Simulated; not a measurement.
# Timings for CH2OSe: HF and r²SCAN

CH2OSe (SMILES C=[O+][Se-]) has 5 atoms, and is taken here as neutral and with spin multiplicity 1. A run at the r²SCAN-D4/def2-SVP level (70 basis functions) took 1.1 s, on 2 threads of an Arm Neoverse V1.

Neighbour distances: Se–O 1.82 Å, C–O 1.26 Å, C–H 1.08 Å. Single points, computed with an electronic-structure code. Hardware for each run: 2 threads of an Arm Neoverse V1.
- r²SCAN-D4 (def2-SVP, 70 functions; no search from other starts): 1.1 s; energy −2515.54642 hartree
- HF (STO-3G, 30 functions): 0.12 s; energy −2485.84632 hartree

No ratio is drawn from the two times, since the runs differ in settings.

The r²SCAN-D4/def2-SVP run was launched with `dft run input.yaml --threads 2 --pin off --max-ram 4350MiB --events-out events.jsonl --progress --plain --runs-dir runs`.

Times are wall-clock times, each measured once on a shared host, where other jobs can slow it. The times of the program are those of a development build of December 2026. Unless noted, its times include a search for a lower state from other starts. Results belong to these settings; their convergence is not shown here.
